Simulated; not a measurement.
# What PBE and HSE06 cost for Si64C63F

The system is a supercell of composition Si64C63F. A run at the HSE06 level (128 atoms, 1×1×1 shifted k mesh) finished in 75 s, on one NVIDIA H100 GPU and 4 threads of an AMD EPYC 7R13 (Zen 3), building on an earlier run. Every run below took under five minutes.

Cell: 128 atoms, edges of 12.388 Å, angles of 60°, 10.50 Å³ per atom. Single points with forces, run with an electronic-structure code. Settings: spin-polarised; total moment held. Hardware for each run: one NVIDIA H100 GPU and 4 threads of an AMD EPYC 7R13 (Zen 3).

| Method | Basis | k mesh | Gap (eV) | Largest force (eV/Å) | Net moment (μB) | Wall time | Notes |
| --- | --- | --- | --- | --- | --- | --- | --- |
| PBE | PAW (an earlier set), 420 eV | 2×2×2 shifted | none | 0.251 | 1.00 | 28 s | started from an earlier run; also populations, field gradients and analysis of states |
| r²SCAN | PAW (an earlier set), 500 eV | 2×2×2 shifted | none | 0.524 | 1.00 | 14 s |  |
| HSE06 | PAW (an earlier set), 420 eV | 1×1×1 shifted | 0.24 | 0.375 | 1.00 | 75 s | started from an earlier run; also populations, field gradients and analysis of states |

No ratio to PBE is drawn for r²SCAN or HSE06, since the runs differ in settings. At one k point in this cell, the results of HSE06 may be off.

Each time is the wall time of a single run on a shared host, where other jobs can slow it. Other jobs may have used the GPU too. The times of the program are those of a development build of December 2026. With spin, its times can include a search for a lower state. Gaps lie between the cell's highest filled and lowest empty level on the k mesh. Results belong to these settings; their convergence is not shown here.
